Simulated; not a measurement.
# C3H9F3GaP: results and run times by method

C3H9F3GaP has 17 atoms, and is taken here with a charge of −1 and with spin multiplicity 2. A run at the PBE0-D4/def2-SVP level (179 basis functions) took 20 s, on 4 threads of an Intel Xeon at 2.5 GHz. Every run below took under a minute.

Neighbour distances: Ga–C 1.99 to 2.00 Å, P–F 1.61 to 1.65 Å, C–H 1.11 Å. No bond of normal length joins C3H9Ga and PF3, which come within 2.53 Å. Single points, run with an electronic-structure code. Settings: unrestricted; no search from other starts. Hardware for each run: 4 threads of an Intel Xeon at 2.5 GHz.

| Method | Basis | Energy (hartree) | Correlation energy (hartree) | Wall time | Notes |
| --- | --- | --- | --- | --- | --- |
| PBE-D4 | def2-SVP (179 functions) | −2683.95978 | – | 10 s | started from an earlier run |
| PBE0-D4 | def2-SVP (179 functions) | −2684.04354 | – | 20 s |  |
| ωB97X-V | def2-SVP (179 functions) | −2684.46830 | – | 50 s | started from an earlier run |
| RPA@HSE06 | STO-3G (66 functions) | −2665.32268 | −0.65261 | 9.0 s | 20 frozen orbitals; scalar-relativistic |

No ratio to PBE-D4/def2-SVP is drawn for PBE0-D4/def2-SVP, ωB97X-V/def2-SVP or RPA@HSE06/STO-3G, because of different settings or a start from an earlier run. The highest filled level lies above zero in at least one run, where the extra charge is then held only by the finite basis.

The PBE0-D4/def2-SVP run was launched with `dft run in.yaml --threads 4 --pin off --events-out ev --progress --plain --max-ram 4787MiB`.

Each time is the wall time of a single run on a shared host, where other jobs can slow it. The times of the program are those of a development build of December 2026. The results hold for the settings shown, and need not be converged.
